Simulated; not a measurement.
# How long does PBE0 take for Cs3H4?

Cs3H4 has 7 atoms, and is taken here with a charge of −1 and with spin multiplicity 3, which need not be its ground state. A run at the PBE0-D4/def2-TZVPD level (132 basis functions) finished in 18 s, on 4 threads of an Arm Neoverse V2. Every run below took under a minute.

Neighbour distances: Cs–Cs 4.28 Å, Cs–H 2.87 to 2.90 Å. Single points, run with an electronic-structure code. Settings: def2-TZVPD (132 functions); unrestricted; no search from other starts; core potential. Each run used 4 threads of an Arm Neoverse V2.

| Method | Energy (hartree) | Wall time | Notes |
| --- | --- | --- | --- |
| PBE-D4 | −62.75839 | 9.5 s | started from an earlier run |
| r²SCAN-D4 | −62.75501 | 30 s | started from an earlier run |
| PBE0-D4 | −62.72087 | 18 s |  |

No ratio to PBE-D4 is drawn for r²SCAN-D4 or PBE0-D4, because of different settings or a start from an earlier run. The highest filled level lies above zero in at least one run, where the extra charge is then held only by the finite basis.

The PBE0-D4 run was launched with `dft run in.yaml --threads 4 --pin off --events-out ev --progress --plain --max-ram 3916MiB`.

Times are wall-clock times, each measured once on a shared host, where other jobs can slow it. The times of the program are those of a development build of December 2026. Results belong to these settings; their convergence is not shown here.
